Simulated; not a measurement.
The cost of calculations on C6H6FNO

C6H6FNO (SMILES COc1cnccc1F) has 15 atoms, and is taken here as neutral and with spin multiplicity 1. A run at the r²SCAN-D4/def2-SVP level (156 basis functions) needed 5.1 s, on 2 threads of an Arm Neoverse V1.

Neighbour distances include: C–F 1.34 Å, C–O 1.35 to 1.41 Å, C–N 1.32 Å, C–C 1.38 to 1.40 Å. Single points, computed with an electronic-structure code. Each one ran with 2 threads of an Arm Neoverse V1.

Method     Basis                     Energy (hartree)  HOMO–LUMO gap (eV)  Wall time  Notes
r²SCAN-D4  def2-SVP (156 functions)  −461.45278        4.71                5.1 s      no search from other starts
HF         STO-3G (51 functions)     −453.50770        –                   0.42 s

No cost ratio is given, since the runs differ in settings.

The r²SCAN-D4/def2-SVP run was launched with:
    dft run input.yaml --threads 2 --pin off --max-ram 5220MiB --events-out events.jsonl --progress --plain --runs-dir runs

Each time is the wall time of a single run on a host shared with other jobs, which makes it rough. The program was a development build of December 2026, and later builds may differ in speed. Unless noted, its times include a search for a lower state from other starts. The results hold for the settings shown, and need not be converged.
